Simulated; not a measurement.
# The cost of calculations on C8H10

C8H10 (SMILES Cc1cccc(C)c1) has 18 atoms, and is taken here as neutral and with spin multiplicity 3, which need not be its ground state. A run at the B3LYP-D4/def2-TZVP level (308 basis functions) needed 3.3 min, on 4 threads of an Arm Neoverse N1. Every run below took under five minutes.

Neighbour distances: C–C 1.39 to 1.50 Å, C–H 1.08 to 1.09 Å. Single point with forces, run with an electronic-structure code. Settings: def2-TZVP (308 functions); unrestricted. B3LYP-D4 took 3.3 min on 4 threads of an Arm Neoverse N1. Result: energy −310.87170 hartree, dipole 0.23 D.

Another geometry was used too. Neighbour distances: C–C 1.38 to 1.50 Å, C–H 1.08 to 1.09 Å. Single point, run with an electronic-structure code. Settings: def2-SVP (162 functions); unrestricted; no search from other starts. r²SCAN-D4 took 3.9 s on 4 threads of an Intel Xeon Platinum 8259CL (Cascade Lake). Result: energy −310.31478 hartree.

The B3LYP-D4/def2-TZVP run was launched with `dft run input.yaml --threads 4 --pin off --max-ram 11264MiB --backend cpu --events-out ev --progress --plain --runs-dir out`.

Each time is the wall time of a single run on a shared host, where other jobs can slow it. The times of the program are those of a development build of December 2026. Unless noted, its times include a search for a lower state from other starts. The results hold for the settings shown, and need not be converged.
